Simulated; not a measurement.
# Timings for B2H5O2: PBE, CCSD(T) and more

B2H5O2 has 9 atoms, and is taken here with a charge of +1 and with spin multiplicity 1. A run at the CCSD(T)/def2-TZVPP level (194 basis functions) finished in 50 s, on 2 threads of an Arm Neoverse V2. Every run below took under a minute.

Neighbour distances: B–O 1.52 Å, B–B 1.52 Å, O–H 0.97 Å, B–H 1.18 Å. Single points, computed with an electronic-structure code. Settings: def2-TZVPP (194 functions). Each one ran with 2 threads of an Arm Neoverse V2.
- PBE-D4: 1.9 s; energy −202.62946 hartree
- r²SCAN-D4: 2.8 s; energy −202.76145 hartree
- B3LYP-D4: 2.2 s; energy −202.89485 hartree
- PBE0-D4: 2.0 s; energy −202.64372 hartree, HOMO–LUMO gap 3.38 eV
- ωB97M-V: 7.0 s; energy −202.79906 hartree
- CCSD(T) (4 frozen orbitals): 50 s; energy −202.48267 hartree, correlation energy −0.73301 hartree

On like hardware and at like settings, r²SCAN-D4 took about 1.5 times as long as PBE-D4, ωB97M-V about 3.8 times and CCSD(T) about 27 times.

The CCSD(T) run was launched with `dft run in.yaml --threads 2 --pin off --events-out ev --progress --plain --max-ram 4352MiB`.

Each time is the wall time of a single run on a shared host, where other jobs can slow it. The times of the program are those of a development build of December 2026. Unless noted, its times include a search for a lower state from other starts. Results belong to these settings; their convergence is not shown here.
